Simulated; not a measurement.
# What PBE and CCSD(T) cost for B2H2F

B2H2F (SMILES B[B]F) has 5 atoms, and is taken here as neutral and with spin multiplicity 2. A run at the CCSD(T)/def2-TZVPP level (121 basis functions) needed 23 s, on 2 threads of an Arm Neoverse V1. Every run below took under a minute.

Neighbour distances: B–F 1.27 Å, B–B 1.56 Å, B–H 1.20 Å. Single points, run with an electronic-structure code. Settings: def2-TZVPP (121 functions); unrestricted. Hardware for each run: 2 threads of an Arm Neoverse V1.
- PBE-D4: 1.4 s; energy −150.59082 hartree
- r²SCAN-D4: 2.8 s; energy −150.69694 hartree
- B3LYP-D4: 1.4 s; energy −150.78783 hartree
- PBE0-D4: 1.5 s; energy −150.60252 hartree
- ωB97M-V: 4.8 s; energy −150.71620 hartree
- CCSD(T) (3 frozen orbitals): 23 s; energy −150.47589 hartree, correlation energy −0.46423 hartree

No ratio to PBE-D4 is drawn for the higher levels, because of different settings or searches for a lower state.

The CCSD(T) run was launched with `dft run in.yaml --threads 2 --pin off --events-out ev --progress --plain --max-ram 4352MiB`.

Times are wall-clock times, each measured once on a host shared with other jobs, which makes it rough. The times of the program are those of a development build of December 2026. Unless noted, its times include a search for a lower state from other starts. The results hold for the settings shown, and need not be converged.
